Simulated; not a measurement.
# What LDA and r²SCAN cost for Ti8N8H

The system is a supercell of composition Ti8N8H. A run at the r²SCAN level (17 atoms, 4×4×4 k mesh) took 3.0 s, on 8 threads of an Intel Xeon 6975P-C (Granite Rapids).

Cell: 17 atoms, edges of 6.006 Å, angles of 60°, 9.01 Å³ per atom. Single points with forces, run with an electronic-structure code. Settings: a 4×4×4 k mesh; no spin polarisation. Hardware for each run: 8 threads of an Intel Xeon 6975P-C (Granite Rapids).

| Method | Basis | Gap (eV) | Largest force (eV/Å) | Wall time |
| --- | --- | --- | --- | --- |
| LDA | PAW (an earlier set), 420 eV | none | 0.067 | 1.3 s |
| PBEsol | PAW (an earlier set), 420 eV | none | 0.050 | 1.3 s |
| r²SCAN | PAW (an earlier set), 500 eV | none | 0.150 | 3.0 s |

No ratio to LDA is drawn for r²SCAN, since the runs differ in settings.

The r²SCAN run was launched with `dft run input.yaml --threads 8 --pin off --max-ram 19783MiB --backend cpu --events-out ev --progress --plain --runs-dir out`.

Times are wall-clock times, each measured once on a shared host, where other jobs can slow it. The program was a development build of December 2026, and later builds may differ in speed. The results hold for the settings shown, and need not be converged.
